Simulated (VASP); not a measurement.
# Timings for Si17H4Cl2: PBEsol and r²SCAN

The system is a slab of composition Si17H4Cl2. A run at the r²SCAN level (23 atoms, 2×2×1 k mesh) needed 13 min in VASP, with 1 MPI rank on an Intel Xeon.

Cell: 23 atoms, edges of 7.679, 7.679 and 16.419 Å, angles of 90°, 90° and 60°. Single point with forces, stress and fields on a grid, run with VASP 6.6.1. Settings: plane waves to 440 eV with PAW (Cl, H, Si); a 2×2×1 k mesh; no spin polarisation. r²SCAN took 13 min with 1 MPI rank on an Intel Xeon. Result: gap 0.91 eV, largest force 0.320 eV/Å.

The time of r²SCAN includes a first step with PBE, which took 6.3 min.

Another structure of this composition: 23 atoms, edges of 7.679, 7.679 and 17.419 Å, angles of 90°, 90° and 60°. Single point with forces and stress, computed with VASP 6.6.1. Settings: plane waves to 400 eV with PAW (Cl, H, Si); a 1×1×1 k mesh; no spin polarisation. PBEsol took 2.3 min with 1 MPI rank on an Intel Xeon (Emerald Rapids). Result: largest force 1.035 eV/Å.

The forces show that the atoms are well away from equilibrium.

Each step of the r²SCAN run was launched with `mpirun -np 1 vasp_std > vasp.out`.

Each time is the wall time of a single run on a shared host, where other jobs can slow it. Gaps lie between the cell's highest filled and lowest empty level on the k mesh. The 1×1×1 mesh is coarse, and a denser one would cost more. Results belong to these settings; their convergence is not shown here.
